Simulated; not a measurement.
Timings for In4Sn: PBE, CCSD(T) and more

In4Sn has 5 atoms, and is taken here as neutral and with spin multiplicity 1. A run at the CCSD(T)/def2-SVP level (130 basis functions) took 53 s, on 4 threads of an Arm Neoverse V1, building on an earlier run. Every run below took under a minute.

Neighbour distances: In–Sn 2.80 to 2.89 Å, In–In 2.91 Å. Single points, computed with an electronic-structure code. Settings: no search from other starts; core potential. Each one ran with 4 threads of an Arm Neoverse V1.

Method     Basis                        Energy (hartree)  Correlation energy (hartree)  HOMO–LUMO gap (eV)  Dipole (D)  Wall time  Notes
PBE-D4     def2-TZVP (250 functions)    −975.03304        –                             1.38                –           5.5 s      started from an earlier run
r²SCAN-D4  def2-TZVP (250 functions)    −975.35601        –                             1.53                1.58        13 s       started from an earlier run; also forces
B3LYP-D4   def2-TZVP (250 functions)    −975.35635        –                             2.16                –           11 s       started from an earlier run
LC-ωPBE    def2-TZVP (250 functions)    −975.03269        –                             5.45                –           8.5 s      started from an earlier run
PBE0-D4    def2-TZVP (250 functions)    −975.00869        –                             2.42                –           14 s       started from an earlier run
B2GP-PLYP  def2-mTZVPP (180 functions)  −973.30906        –                             –                   –           16 s       20 frozen orbitals
MP2        def2-TZVP (250 functions)    −971.76602        −1.47935                      –                   –           14 s       20 frozen orbitals; started from an earlier run
RPA@PBE    def2-TZVP (250 functions)    −972.15111        −1.94383                      –                   –           20 s       20 frozen orbitals; started from an earlier run
CCSD(T)    def2-SVP (130 functions)     −970.75744        −0.49300                      –                   –           53 s       20 frozen orbitals; started from an earlier run

No ratio to PBE-D4/def2-TZVP is drawn for the higher levels, because of different settings or a start from an earlier run.

The CCSD(T)/def2-SVP run was launched with:
    dft run in.yaml --threads 4 --pin off --events-out ev --progress --plain --max-ram 4787MiB

Times are wall-clock times, each measured once on a host shared with other jobs, which makes it rough. The program was a development build of December 2026, and later builds may differ in speed. Results belong to these settings; their convergence is not shown here.
